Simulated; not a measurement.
# How long does PBE0 take for C12H10N2Ti?

C12H10N2Ti has 25 atoms, and is taken here as neutral and with spin multiplicity 3, which need not be its ground state. A run at the PBE0-D4/def2-TZVP level (539 basis functions) took 16 s, on one NVIDIA H100 GPU and 2 threads of an AMD EPYC 7R13 (Zen 3). Every run below took under a minute.

Neighbour distances: Ti–C 2.10 to 2.39 Å, C–N 1.18 Å, C–C 1.42 to 1.43 Å, C–H 1.09 to 1.10 Å. Single points, run with an electronic-structure code. Settings: def2-TZVP (539 functions); unrestricted; no search from other starts; density fitting. Each run used one NVIDIA H100 GPU and 2 threads of an AMD EPYC 7R13 (Zen 3).

| Method | Energy (hartree) | Wall time | Notes |
| --- | --- | --- | --- |
| PBE-D4 | −1421.52983 | 12 s | started from an earlier run |
| r²SCAN-D4 | −1422.09507 | 18 s | started from an earlier run |
| PBE0-D4 | −1421.56302 | 16 s |  |

No ratio to PBE-D4 is drawn for r²SCAN-D4 or PBE0-D4, because of different settings or a start from an earlier run.

The PBE0-D4 run was launched with `dft run in.yaml --threads 2 --pin off --events-out ev --progress --plain --max-ram 32768MiB --backend cuda --devices 0, --max-vram 18GiB`.

Times are wall-clock times, each measured once on a shared host, where other jobs can slow it. Other jobs may have used the GPU too. The program was a development build of December 2026, and later builds may differ in speed. The results hold for the settings shown, and need not be converged.
